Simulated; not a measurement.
# Timings for CH5AlNO: HF and r²SCAN

CH5AlNO (SMILES NC[O][AlH+]) has 9 atoms, and is taken here with a charge of +1 and with spin multiplicity 1. A run at the r²SCAN-D4/def2-SVP level (85 basis functions) needed 1.1 s, on 2 threads of an Arm Neoverse V2.

Neighbour distances include: Al–O 1.60 Å, C–O 1.59 Å, C–N 1.35 Å, Al–H 1.51 Å. Single points, run with an electronic-structure code. Each run used 2 threads of an Arm Neoverse V2.

| Method | Basis | Energy (hartree) | Wall time | Notes |
| --- | --- | --- | --- | --- |
| r²SCAN-D4 | def2-SVP (85 functions) | −412.93678 | 1.1 s | no search from other starts |
| HF | STO-3G (29 functions) | −406.73676 | 0.08 s |  |

No cost ratio is given, since the runs differ in settings.

The r²SCAN-D4/def2-SVP run was launched with `dft run input.yaml --threads 2 --pin off --max-ram 4350MiB --events-out events.jsonl --progress --plain --runs-dir runs`.

Each time is the wall time of a single run on a shared host, where other jobs can slow it. The times of the program are those of a development build of December 2026. Unless noted, its times include a search for a lower state from other starts. Results belong to these settings; their convergence is not shown here.
